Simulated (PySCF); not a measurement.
# The cost of calculations on C3H12O2Si3

C3H12O2Si3 (SMILES C=CC[SiH](O[SiH3])O[SiH3]) has 20 atoms, and is taken here as neutral and with spin multiplicity 1. An NMR calculation at the PBE0/pcSseg-1 level (217 basis functions) needed 43 s in PySCF, on 1 thread of an Intel Xeon Platinum 8488C (Sapphire Rapids). Every run below took under a minute.

Neighbour distances include: Si–O 1.65 to 1.66 Å, Si–C 1.88 Å, C–C 1.34 to 1.49 Å, Si–H 1.48 to 1.49 Å. NMR calculations, computed with PySCF 2.14.0 (with in-house routines). Settings: pcSseg-1 (217 functions); density fitting. Each run used 1 thread of an Intel Xeon Platinum 8488C (Sapphire Rapids).

| Method | Mean C shielding (ppm) | Mean H shielding (ppm) | HOMO–LUMO gap (eV) | Wall time | Notes |
| --- | --- | --- | --- | --- | --- |
| CAM-B3LYP | 81.9 | 26.79 | 9.54 | 54 s |  |
| PBE0 | 85.6 | 26.60 | 7.14 | 43 s | continuum solvent, cyclohexane |

No ratio is drawn from the two times, since the runs differ in settings.

Times are wall-clock times, each measured once on a host shared with other jobs, which makes it rough. Results belong to these settings; their convergence is not shown here.
